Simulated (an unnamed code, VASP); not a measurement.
# The cost of calculations on WMoSe4

The system is a crystal of composition WMoSe4. A relaxation of cell and atoms at the r²SCAN+rVV10 level (6 atoms, 6×6×6 k mesh) needed 2.7 min in the unnamed code, on 2 threads of an AMD EPYC 7R13 (Zen 3).

Starting cell: 6 atoms, space group I-4, edges of 6.231 Å, angles of 128.6°, 128.6° and 75.7°, 23.98 Å³ per atom. Relaxation of cell and atoms, run with the unnamed code. Further output: fields on a grid. Settings: plane waves to 500 eV with PAW; a 6×6×6 k mesh; no spin polarisation. r²SCAN+rVV10 took 2.7 min on 2 threads of an AMD EPYC 7R13 (Zen 3). Result: relaxed volume 25.52 Å³/atom, no gap.

The cell is the same as at the start above. Single point with forces and stress, run with VASP 6.6.1. Settings: plane waves to 500 eV with PAW (Mo_sv, Se, W_sv); a 4×4×4 k mesh; no spin polarisation; PBEsol. Result: no gap, pressure 0.2 GPa, largest force 0.048 eV/Å.

The r²SCAN+rVV10 run was launched with `dft run input.yaml --threads 2 --pin off --max-ram 29491MiB --backend cpu --events-out ev --progress --plain --runs-dir out`.

Each time is the wall time of a single run on a shared host, where other jobs can slow it. The unnamed code was a development build of December 2026, and later builds may differ in speed. Results belong to these settings; their convergence is not shown here.
